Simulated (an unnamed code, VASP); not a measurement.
# Timings for Zn31S32: HSE06

The system is a supercell of composition Zn31S32 with a charge of −2 per cell. A run at the HSE06 level (63 atoms, 1×1×1 shifted k mesh) needed 36 s in the unnamed code, on one NVIDIA H100 GPU and 4 threads of an AMD EPYC 7R13 (Zen 3).

Cell: 63 atoms, edges of 10.713 Å, angles of 90°, 19.51 Å³ per atom. Single point with forces, populations and analysis of states, computed with the unnamed code. Settings: plane waves to 420 eV with PAW; a 1×1×1 shifted k mesh; no spin polarisation; symmetry off. HSE06 took 36 s on one NVIDIA H100 GPU and 4 threads of an AMD EPYC 7R13 (Zen 3). Result: gap 4.18 eV, largest force 0.050 eV/Å.

Another structure of this composition: 63 atoms, edges of 7.610, 7.610 and 24.916 Å, angles of 90°, 90° and 120°, 19.84 Å³ per atom. Single point with forces and stress, computed with VASP 6.6.1. Settings: plane waves to 520 eV with PAW (S, Zn); a 3×3×1 k mesh; no spin polarisation; PBE. Result: largest force 0.034 eV/Å.

The HSE06 run was launched with `dft run in.yaml --threads 4 --pin off --max-ram 42750MiB --runs-dir r --events-out ev --progress --plain --backend cuda --devices 0, --max-vram 37GiB`.

Times are wall-clock times, each measured once on a shared host, where other jobs can slow it. Other jobs may have used the GPU too. The unnamed code was a development build of December 2026, and later builds may differ in speed. Gaps lie between the cell's highest filled and lowest empty level on the k mesh. The results hold for the settings shown, and need not be converged.
